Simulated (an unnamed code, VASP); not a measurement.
# How long does r²SCAN take for KHgF3?

The system is a crystal of composition KHgF3. A relaxation of cell and atoms at the r²SCAN+rVV10 level (10 atoms, 4×4×4 k mesh) took 20 s in the unnamed code, on 4 threads of an Intel Xeon Platinum 8488C (Sapphire Rapids).

Starting cell: 10 atoms, space group Pm-3m, edges of 6.387 Å, angles of 60°, 18.42 Å³ per atom. Relaxation of cell and atoms, computed with the unnamed code. Settings: plane waves to 500 eV with PAW; a 4×4×4 k mesh; no spin polarisation. r²SCAN+rVV10 took 20 s on 4 threads of an Intel Xeon Platinum 8488C (Sapphire Rapids). Result: relaxed volume 18.18 Å³/atom, gap 1.02 eV.

The cell is the same as at the start above. Single point, computed with VASP 6.6.1. Settings: plane waves to 600 eV with PAW (F, Hg, K_sv); a 4×4×4 k mesh; no spin polarisation; PBEsol. Result: gap 0.37 eV, pressure 0.3 GPa.

The r²SCAN+rVV10 run was launched with `dft run input.yaml --threads 4 --pin off --max-ram 4608MiB --backend cpu --events-out ev --progress --plain --runs-dir out`.

Times are wall-clock times, each measured once on a shared host, where other jobs can slow it. The unnamed code was a development build of December 2026, and later builds may differ in speed. Gaps are read on the k mesh, which can miss the band edges. Results belong to these settings; their convergence is not shown here.
